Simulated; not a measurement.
# How long does HSE06 take for Mg24SbF47?

The system is a supercell of composition Mg24SbF47 with a charge of −1 per cell. A run at the HSE06 level (72 atoms, 1×1×1 shifted k mesh) finished in 26 s, on one NVIDIA GB200 GPU and 8 threads of an Arm Neoverse V2. Every run below took under a minute.

Cell: 72 atoms, edges of 9.277, 9.277 and 9.187 Å, angles of 90°, 10.98 Å³ per atom. Single point with forces, populations and analysis of states, computed with an electronic-structure code. Settings: plane waves to 420 eV with PAW; a 1×1×1 shifted k mesh; spin-polarised; symmetry off. HSE06 took 26 s on one NVIDIA GB200 GPU and 8 threads of an Arm Neoverse V2. Result: gap 1.94 eV, largest force 0.202 eV/Å, net moment 1.00 μB.

Starting cell: 72 atoms, edges of 9.277, 9.277 and 9.187 Å, angles of 90°, 10.98 Å³ per atom. Its atoms' positions may differ from those above. Relaxation of the atoms, run with an electronic-structure code. Further output: populations. Settings: plane waves to 420 eV with PAW; a 1×1×1 shifted k mesh; spin-polarised; symmetry off. PBEsol took 16 s on one NVIDIA GB200 GPU and 8 threads of an Arm Neoverse V2. Result: gap 0.82 eV, net moment 1.00 μB.

The HSE06 run was launched with `dft run in.yaml --threads 8 --pin off --max-ram 118750MiB --runs-dir r --events-out ev --progress --plain --backend cuda --devices 0, --max-vram 170GiB`.

Each time is the wall time of a single run on a host shared with other jobs, which makes it rough. Other jobs may have used the GPU too. The times of the program are those of a development build of December 2026. With spin, its times can include a search for a lower state. Gaps lie between the cell's highest filled and lowest empty level on the k mesh. Results belong to these settings; their convergence is not shown here.
